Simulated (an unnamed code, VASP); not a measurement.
Timings for MgO: PBE, G₀W₀@PBE and more

The system is a crystal of composition MgO. A run at the G₀W₀@PBE level (4 atoms, 6×6×4 k mesh) finished in 3.1 min in the unnamed code, on 2 threads of an Intel Xeon Platinum 8488C (Sapphire Rapids).

Cell: 4 atoms, space group P6_3/mmc, edges of 2.923, 2.923 and 5.092 Å, angles of 90°, 90° and 120°, 9.42 Å³ per atom. Single points, computed with the unnamed code. Settings: no spin polarisation.

Method    Basis                                k mesh  Gap (eV)  Pressure (GPa)  Correlation energy (eV/atom)  Wall time  Hardware                                                Notes
PBE       PAW, 420 eV                          9×9×4   4.47      5.7             –                             0.51 s     4 threads, Arm Neoverse V1                              also forces and stress
r²SCAN    PAW, 500 eV                          9×9×4   5.34      0.0             –                             1.2 s      2 threads, Intel Xeon Platinum 8488C (Sapphire Rapids)  also forces and stress
HF        PAW, 420 eV                          9×9×4   15.31     −3.0            –                             77 s       2 threads, Intel Xeon Platinum 8488C (Sapphire Rapids)  also forces, stress and bands on a path
HSE06     PAW, 420 eV                          9×9×4   6.20      −0.3            –                             66 s       2 threads, Intel Xeon Platinum 8488C (Sapphire Rapids)  also forces, stress and bands on a path
PBE0      PAW, 420 eV                          9×9×4   6.94      −0.3            –                             62 s       2 threads, Intel Xeon Platinum 8488C (Sapphire Rapids)  also forces, stress, bands on a path and fields on a grid
RPA@PBE   norm-conserving potentials, 1240 eV  6×6×2   –         –               −10.348                       3.1 min    1 × NVIDIA H100 + 2 threads, AMD EPYC 7R13 (Zen 3)      response to 241 eV, extrapolated
G₀W₀@PBE  PAW, 420 eV                          6×6×4   6.98      –               –                             3.1 min    2 threads, Intel Xeon Platinum 8488C (Sapphire Rapids)  279 empty bands; screening to 220 eV; contour deformation

On like hardware and at like settings, HSE06 took about 0.85 times as long as HF. A ratio under one can come from fewer iterations or a quieter host. No ratio to HF is drawn for PBE0, RPA@PBE or G₀W₀@PBE, since the runs differ in hardware or settings. From PBE to HSE06 the gap goes from 4.47 to 6.20 eV. The 6.98 eV of G₀W₀@PBE is a quasiparticle gap; its starting point has 4.47 eV.

Another cell: 4 atoms, space group P6_3mc, edges of 3.308, 3.308 and 4.983 Å, angles of 90°, 90° and 120°, 11.80 Å³ per atom. Single points, computed with VASP 6.6.1. Settings: no spin polarisation.

Method    Basis                      k mesh  Gap (eV)  Pressure (GPa)  Largest force (eV/Å)  Hardware                                                 Notes
PBE       PAW (Mg, O), 600 eV        5×5×4   3.46      2.7             0.008                 1 MPI rank, Intel Xeon Platinum 8259CL (Cascade Lake)    also forces, stress and fields on a grid
r²SCAN    PAW (Mg, O), 520 eV        4×4×4   4.13      −1.1            0.027                 1 MPI rank, Intel Xeon Platinum 8259CL (Cascade Lake)    also forces, stress and fields on a grid
HSE06     PAW (Mg, O), 520 eV        6×6×4   5.05      −0.7            0.032                 1 MPI rank, AMD EPYC 7R43 (Zen 3)                        also forces and stress
G₀W₀@PBE  PAW (Mg_GW, O_GW), 500 eV  3×3×2   5.62      –               –                     4 MPI ranks, AMD EPYC 7R43 (Zen 3)                       228 bands; screening to 160 eV; PRECFOCK = Fast
QSGW@PBE  PAW (Mg_GW, O_GW), 500 eV  3×3×2   7.50      –               –                     4 MPI ranks, Intel Xeon Platinum 8559C (Emerald Rapids)  224 bands; screening to 160 eV; 5 iterations; PRECFOCK = Fast
evGW@PBE  PAW (Mg_GW, O_GW), 500 eV  3×3×2   6.93      –               –                     4 MPI ranks, Intel Xeon Platinum 8559C (Emerald Rapids)  224 bands; screening to 160 eV; 4 iterations; PRECFOCK = Fast

The 5.62 eV of G₀W₀@PBE is a quasiparticle gap; its starting point has 3.46 eV.

The cell is the same as just above. Single points, computed with the unnamed code. Settings: plane waves to 420 eV with PAW; a 6×6×4 k mesh; no spin polarisation.

Method    Gap (eV)  Pressure (GPa)  Largest force (eV/Å)  Wall time  Hardware                                             Notes
PBE       3.48      3.3             0.008                 2.3 s      1 thread, Intel Xeon Platinum 8259CL (Cascade Lake)  also forces and stress
PBE0      5.79      −0.6            0.032                 12 s       1 × NVIDIA H100 + 2 threads, AMD EPYC 7R13 (Zen 3)   also forces, stress, bands on a path and fields on a grid
G₀W₀@PBE  5.71      –               –                     23 s       1 × NVIDIA H100 + 2 threads, AMD EPYC 7R13 (Zen 3)   349 empty bands; screening to 220 eV; contour deformation

No ratio to PBE is drawn for PBE0 or G₀W₀@PBE, since the runs differ in hardware and settings. The gap is 2.31 eV wider with PBE0 than with PBE. The 5.71 eV of G₀W₀@PBE is a quasiparticle gap; its starting point has 3.48 eV.

Starting cell: 4 atoms, space group P6_3/mmc, edges of 2.923, 2.923 and 5.092 Å, angles of 90°, 90° and 120°, 9.42 Å³ per atom. Relaxation of cell and atoms, computed with the unnamed code. Further output: fields on a grid. Settings: plane waves to 420 eV with PAW; a 6×6×4 k mesh; no spin polarisation. HSE06 took 45 s on 2 threads of an Intel Xeon Platinum 8488C (Sapphire Rapids). Result: relaxed volume 9.40 Å³/atom, gap 6.22 eV.

The G₀W₀@PBE (unnamed code, CPU) run was launched with:
    dft run input.yaml --threads 2 --pin off --max-ram 2211MiB --backend cpu --events-out ev --progress --plain --runs-dir out

Times are wall-clock times, each measured once on a shared host, where other jobs can slow it. Other jobs may have used the GPU too. The times of the unnamed code are those of a development build of December 2026. Gaps are read on the k mesh, which can miss the band edges. The 3×3×2 mesh is coarse. Results belong to these settings; their convergence is not shown here.
